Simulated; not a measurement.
# How long does CCSD(T) take for NaAlBH2?

NaAlBH2 (SMILES [BH2][Al][Na]) has 5 atoms, and is taken here as neutral and with spin multiplicity 2. A run at the CCSD(T)/def2-TZVPP level (133 basis functions) needed 27 s, on 2 threads of an Intel Xeon 6975P-C (Granite Rapids). Every run below took under a minute.

Neighbour distances: Na–Al 2.88 Å, Al–B 2.03 Å, B–H 1.20 Å. Single points, run with an electronic-structure code. Settings: def2-TZVPP (133 functions); unrestricted. Each run used 2 threads of an Intel Xeon 6975P-C (Granite Rapids).

| Method | Energy (hartree) | Correlation energy (hartree) | Wall time | Notes |
| --- | --- | --- | --- | --- |
| PBE-D4 | −430.42091 | – | 3.9 s |  |
| r²SCAN-D4 | −430.63574 | – | 6.5 s |  |
| B3LYP-D4 | −430.76212 | – | 3.4 s |  |
| PBE0-D4 | −430.46243 | – | 2.9 s |  |
| ωB97M-V | −430.65515 | – | 8.0 s |  |
| CCSD(T) | −429.94690 | −0.38278 | 27 s | 7 frozen orbitals |

No ratio to PBE-D4 is drawn for the higher levels, because of different settings or searches for a lower state.

The CCSD(T) run was launched with `dft run in.yaml --threads 2 --pin off --events-out ev --progress --plain --max-ram 4352MiB`.

Times are wall-clock times, each measured once on a host shared with other jobs, which makes it rough. The times of the program are those of a development build of December 2026. Unless noted, its times include a search for a lower state from other starts. Results belong to these settings; their convergence is not shown here.
